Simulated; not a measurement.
# C5H8SeSi: results and run times by method

C5H8SeSi (SMILES C=CC1=C[Se]C[SiH2]1) has 15 atoms, and is taken here as neutral and with spin multiplicity 1. A run at the CCSD(T)/def2-SVP level (160 basis functions) finished in 64 s, on 4 threads of an Arm Neoverse V1.

Neighbour distances include: C–Se 1.89 to 1.98 Å, Si–C 1.88 to 1.91 Å, C–C 1.36 to 1.46 Å, Si–H 1.51 Å. Single points, run with an electronic-structure code. Each run used 4 threads of an Arm Neoverse V1.

| Method | Basis | Energy (hartree) | Correlation energy (hartree) | Wall time | Notes |
| --- | --- | --- | --- | --- | --- |
| MP2 | def2-TZVPP (357 functions) | −2884.02153 | −1.20429 | 17 s | 19 frozen orbitals |
| CCSD(T) | def2-SVP (160 functions) | −2883.30225 | −1.09941 | 64 s | 19 frozen orbitals |

No cost ratio is given, since the runs differ in settings.

Another geometry was used too. Neighbour distances include: C–Se 1.87 to 1.96 Å, Si–C 1.88 to 1.92 Å, C–C 1.33 to 1.44 Å, Si–H 1.47 Å. Single point, computed with an electronic-structure code. Settings: def2-SVP (160 functions); no search from other starts. r²SCAN-D4 took 3.6 s on 4 threads of an Arm Neoverse V1. Result: energy −2885.68440 hartree.

The CCSD(T)/def2-SVP run was launched with `dft run input.yaml --threads 4 --pin off --max-ram 7830MiB --events-out events.jsonl --progress --plain --runs-dir runs`.

Times are wall-clock times, each measured once on a host shared with other jobs, which makes it rough. The times of the program are those of a development build of December 2026. Unless noted, its times include a search for a lower state from other starts. The results hold for the settings shown, and need not be converged.
